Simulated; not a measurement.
CH3FSSi: results and run times by method

CH3FSSi has 7 atoms, and is taken here with a charge of −1 and with spin multiplicity 2. A run at the r²SCANh-D4/pcseg-2 level (170 basis functions) needed 10 s, on 2 threads of an Arm Neoverse V1. Every run below took under a minute.

Neighbour distances include: Si–F 1.60 Å, C–S 1.61 Å, Si–C 1.87 Å, Si–H 1.48 Å. Single point, computed with an electronic-structure code. Settings: pcseg-2 (170 functions); unrestricted. r²SCANh-D4 took 10 s on 2 threads of an Arm Neoverse V1. Result: energy −827.46891 hartree.

Another geometry was used too. Neighbour distances include: Si–F 1.47 Å, C–S 1.57 Å, Si–C 2.17 Å, Si–H 1.34 to 1.48 Å. The geometry need not be a minimum. Single point with forces, run with an electronic-structure code. Settings: 6-31G (50 functions); unrestricted. B97 took 22 s on 2 threads of an Arm Neoverse V1. Result: energy −827.10535 hartree.

The r²SCANh-D4/pcseg-2 run was launched with:
    dft run in.yaml --threads 2 --pin off --events-out ev --progress --plain --max-ram 4352MiB

Times are wall-clock times, each measured once on a shared host, where other jobs can slow it. The program was a development build of December 2026, and later builds may differ in speed. Unless noted, its times include a search for a lower state from other starts. Results belong to these settings; their convergence is not shown here.
